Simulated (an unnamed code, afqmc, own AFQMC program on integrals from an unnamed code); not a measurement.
Timings for CH2Mn: PBE, CCSD(T) and more

CH2Mn has 4 atoms, and is taken here as neutral and with spin multiplicity 6, which need not be its ground state. A run at the CCSD(T)/def2-QZVPP level (217 basis functions) finished in 44 s in the unnamed code, on one NVIDIA H100 GPU and 1 thread of an AMD EPYC 7R13 (Zen 3).

Neighbour distances: Mn–C 2.01 Å, C–H 1.10 Å. The geometry need not be a minimum. Single points, computed with the unnamed code. Settings: unrestricted.

Method    Basis                       Energy (hartree)  Correlation energy (hartree)  Wall time  Hardware                                               Notes
PBE       def2-SVP (55 functions)     −1189.71412       –                             14 s       1 thread, Intel Xeon Platinum 8488C (Sapphire Rapids)
B97M-V    def2-SVP (55 functions)     −1189.75496       –                             39 s       1 thread, Intel Xeon Platinum 8488C (Sapphire Rapids)
r²SCAN    def2-SVP (55 functions)     −1189.98120       –                             16 s       1 thread, Intel Xeon Platinum 8488C (Sapphire Rapids)
HF        def2-SVP (55 functions)     −1188.63060       –                             4.3 s      1 thread, Intel Xeon Platinum 8488C (Sapphire Rapids)
B3LYP     def2-SVP (55 functions)     −1190.04229       –                             21 s       1 thread, Intel Xeon Platinum 8488C (Sapphire Rapids)
PBE0      def2-SVP (55 functions)     −1189.75784       –                             18 s       1 thread, Intel Xeon Platinum 8488C (Sapphire Rapids)
ωB97M-V   def2-SVP (55 functions)     −1189.91608       –                             69 s       1 thread, Intel Xeon Platinum 8488C (Sapphire Rapids)
B2PLYP    def2-SVP (55 functions)     −1189.68220       –                             15 s       1 thread, Intel Xeon Platinum 8488C (Sapphire Rapids)  10 frozen orbitals
MP2       def2-SVP (55 functions)     −1188.81810       −0.18750                      4.8 s      1 thread, Intel Xeon Platinum 8488C (Sapphire Rapids)  10 frozen orbitals
RPA@PBE   def2-SVP (55 functions)     −1188.96396       −0.39927                      20 s       1 thread, Intel Xeon Platinum 8488C (Sapphire Rapids)  10 frozen orbitals
CCSD(T)   def2-SVP (55 functions)     −1188.85050       −0.21990                      24 s       1 thread, Intel Xeon Platinum 8488C (Sapphire Rapids)  10 frozen orbitals
CCSD(T)   def2-QZVPP (217 functions)  −1189.17402       −0.31769                      44 s       1 × NVIDIA H100 + 1 thread, AMD EPYC 7R13 (Zen 3)      10 frozen orbitals
CCSDT(Q)  def2-SVP (55 functions)     −1188.85285       −0.22225                      2.8 min    1 thread, Intel Xeon Platinum 8488C (Sapphire Rapids)  10 frozen orbitals

No ratio to PBE/def2-SVP is drawn for the higher levels, because of different hardware or settings or searches for a lower state. ⟨S²⟩ of the unrestricted determinant reaches 9.73, against 8.75 for a pure spin state. CCSDT(Q)/def2-SVP lies 2.35 millihartree below CCSD(T)/def2-SVP.

The geometry is the same as above. Single point, run with afqmc (an in-house AFQMC program). Settings: def2-SVP (55 functions); unrestricted; 13 correlated electrons; integrals made beforehand. AFQMC/HF (phaseless, with the HF trial state; statistical error 0.81 millihartree) result: energy −1188.85581 hartree.

The CCSD(T)/def2-QZVPP run was launched with:
    dft run in.yaml --threads 1 --pin off --events-out ev --progress --plain --max-ram 16896MiB --backend cuda --devices 0, --max-vram 18GiB

Each time is the wall time of a single run on a host shared with other jobs, which makes it rough. Other jobs may have used the GPU too. The unnamed code was a development build of December 2026, and later builds may differ in speed. Unless noted, its times include a search for a lower state from other starts. The results hold for the settings shown, and need not be converged.
